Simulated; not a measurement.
# What r²SCAN and CCSD(T) cost for C5H6O3S

C5H6O3S (SMILES CS(=O)C1=CCC(=O)O1) has 15 atoms, and is taken here as neutral and with spin multiplicity 1. A run at the CCSD(T)/def2-SVP level (160 basis functions) needed 56 s, on 4 threads of an Arm Neoverse V2. Every run below took under a minute.

Neighbour distances include: S–O 1.51 Å, C–S 1.82 to 1.85 Å, C–O 1.20 to 1.42 Å, C–C 1.35 to 1.53 Å. Single points, computed with an electronic-structure code. Hardware for each run: 4 threads of an Arm Neoverse V2.

| Method | Basis | Energy (hartree) | Correlation energy (hartree) | Wall time | Notes |
| --- | --- | --- | --- | --- | --- |
| MP2 | def2-TZVPP (374 functions) | −816.74506 | −1.68254 | 12 s | 13 frozen orbitals |
| CCSD(T) | def2-SVP (160 functions) | −815.85202 | −1.44882 | 56 s | 13 frozen orbitals |

No ratio is drawn from the two times, since the runs differ in settings.

Another geometry was used too. Neighbour distances include: S–O 1.46 Å, C–S 1.82 to 1.85 Å, C–O 1.19 to 1.38 Å, C–C 1.33 to 1.52 Å. Single point, run with an electronic-structure code. Settings: def2-SVP (160 functions); no search from other starts. r²SCAN-D4 took 2.1 s on 4 threads of an Arm Neoverse V2. Result: energy −817.24909 hartree.

The CCSD(T)/def2-SVP run was launched with `dft run input.yaml --threads 4 --pin off --max-ram 7830MiB --events-out events.jsonl --progress --plain --runs-dir runs`.

Each time is the wall time of a single run on a shared host, where other jobs can slow it. The program was a development build of December 2026, and later builds may differ in speed. Unless noted, its times include a search for a lower state from other starts. Results belong to these settings; their convergence is not shown here.
